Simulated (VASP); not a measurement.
# HfPd2: results and run times by method

The system is a crystal of composition HfPd2. A run at the r²SCAN level (3 atoms, 8×8×8 k mesh) needed 7.0 min in VASP, with 1 MPI rank on an Intel Xeon Platinum 8259CL (Cascade Lake). Every run below took under ten minutes.

Cell: 3 atoms, space group I4/mmm, edges of 4.976 Å, angles of 140.1°, 140.1° and 57.8°, 16.78 Å³ per atom. Single points with forces and stress, computed with VASP 6.6.1. Settings: no spin polarisation.
- PBE (plane waves to 520 eV with PAW (Hf_pv, Pd); 11×11×11 mesh): 6.2 min with 1 MPI rank on an Intel Xeon Platinum 8375C (Ice Lake); no gap, pressure 3.7 GPa, largest force 0.053 eV/Å
- PBEsol (plane waves to 500 eV with PAW (Hf_pv, Pd); 8×8×8 mesh): 95 s with 1 MPI rank on an Intel Xeon; no gap, pressure −3.9 GPa, largest force 0.006 eV/Å
- r²SCAN (plane waves to 550 eV with PAW (Hf_pv, Pd); 8×8×8 mesh): 7.0 min with 1 MPI rank on an Intel Xeon Platinum 8259CL (Cascade Lake); no gap, pressure −0.2 GPa, largest force 0.005 eV/Å

No ratio to PBE is drawn for r²SCAN, since the runs differ in hardware and settings. The time of r²SCAN includes a first step with PBE, which took 81 s.

Each step of the r²SCAN run was launched with `mpirun -np 1 vasp_std > vasp.out`.

Each time is the wall time of a single run on a host shared with other jobs, which makes it rough. Results belong to these settings; their convergence is not shown here.
